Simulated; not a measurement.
GaAlSiH5: results and run times by method

GaAlSiH5 has 8 atoms, and is taken here with a charge of −1 and with spin multiplicity 1. A run at the r²SCAN-D4/def2-SVPD level (126 basis functions) needed 2.0 s, on 2 threads of an Intel Xeon Platinum 8375C (Ice Lake). Every run below took under ten seconds.

Neighbour distances include: Ga–Si 2.62 Å, Ga–Al 2.72 Å, Al–Si 2.44 Å, Si–H 1.53 Å. No bond of normal length joins GaAlSiH3, H and H, which come within 2.02 Å. Single points, run with an electronic-structure code. Hardware for each run: 2 threads of an Intel Xeon Platinum 8375C (Ice Lake).

Method     Basis                      Energy (hartree)  HOMO–LUMO gap (eV)  Wall time  Notes
r²SCAN-D4  def2-SVPD (126 functions)  −2459.21492       0.93                2.0 s      no search from other starts
HF         STO-3G (41 functions)      −2427.91762       –                   0.64 s

No cost ratio is given, since the runs differ in settings. The highest filled level lies above zero in at least one run, where the extra charge is then held only by the finite basis.

The r²SCAN-D4/def2-SVPD run was launched with:
    dft run input.yaml --threads 2 --pin off --max-ram 4350MiB --events-out events.jsonl --progress --plain --runs-dir runs

Times are wall-clock times, each measured once on a host shared with other jobs, which makes it rough. The program was a development build of December 2026, and later builds may differ in speed. Unless noted, its times include a search for a lower state from other starts. Results belong to these settings; their convergence is not shown here.
